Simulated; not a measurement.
# How long does CCSD(T) take for C3H6Be?

C3H6Be (SMILES [BeH][C](=C)C) has 10 atoms, and is taken here as neutral and with spin multiplicity 1. A run at the CCSD(T)/def2-TZVP level (148 basis functions) took 52 s, on 1 thread of an Intel Xeon at 2.5 GHz (Skylake/Cascade Lake).

Neighbour distances: C–C 1.34 to 1.50 Å, Be–C 1.68 Å, C–H 1.08 to 1.09 Å, Be–H 1.28 Å. Single points, run with an electronic-structure code. Each one ran with 1 thread of an Intel Xeon at 2.5 GHz (Skylake/Cascade Lake).
- r²SCAN-D4 (def2-SVP, 81 functions; no search from other starts): 3.6 s; energy −132.43407 hartree
- HF (STO-3G, 26 functions): 0.31 s; energy −130.08806 hartree

No ratio is drawn from the two times, since the runs differ in settings.

Another geometry was used too. Neighbour distances: C–C 1.35 to 1.51 Å, Be–C 1.67 Å, C–H 1.09 to 1.10 Å, Be–H 1.33 Å. Single point, run with an electronic-structure code. Settings: def2-TZVP (148 functions). CCSD(T) (3 frozen orbitals) took 52 s on 1 thread of an Intel Xeon at 2.5 GHz (Skylake/Cascade Lake). Result: energy −132.36542 hartree, correlation energy −0.62547 hartree.

The CCSD(T)/def2-TZVP run was launched with `dft run input.yaml --threads 1 --pin off --max-ram 2610MiB --events-out events.jsonl --progress --plain --runs-dir runs`.

Times are wall-clock times, each measured once on a shared host, where other jobs can slow it. The program was a development build of December 2026, and later builds may differ in speed. Unless noted, its times include a search for a lower state from other starts. Results belong to these settings; their convergence is not shown here.
